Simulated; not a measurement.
# Cu3 at 3 levels of theory: results, times and hardware

Cu3 has 3 atoms, and is taken here with a charge of −1 and with spin multiplicity 1. A run at the PBE0-D4/def2-TZVPD level (144 basis functions) needed 6.5 s, on 4 threads of an Arm Neoverse V1, building on an earlier run. Every run below took under ten seconds.

Neighbour distances: Cu–Cu 2.29 to 2.48 Å. Single points, run with an electronic-structure code. Settings: def2-TZVPD (144 functions); no search from other starts; started from an earlier run. Each run used 4 threads of an Arm Neoverse V1.
- PBE-D4: 3.2 s; energy −4920.89792 hartree
- r²SCAN-D4: 6.0 s; energy −4921.56501 hartree
- PBE0-D4: 6.5 s; energy −4920.86180 hartree, HOMO–LUMO gap 0.82 eV

No ratio to PBE-D4 is drawn for r²SCAN-D4 or PBE0-D4, because of a start from an earlier run. The highest filled level lies above zero in at least one run, where the extra charge is then held only by the finite basis.

The PBE0-D4 run was launched with `dft run in.yaml --threads 4 --pin off --events-out ev --progress --plain --max-ram 3916MiB`.

Times are wall-clock times, each measured once on a host shared with other jobs, which makes it rough. The program was a development build of December 2026, and later builds may differ in speed. Results belong to these settings; their convergence is not shown here.
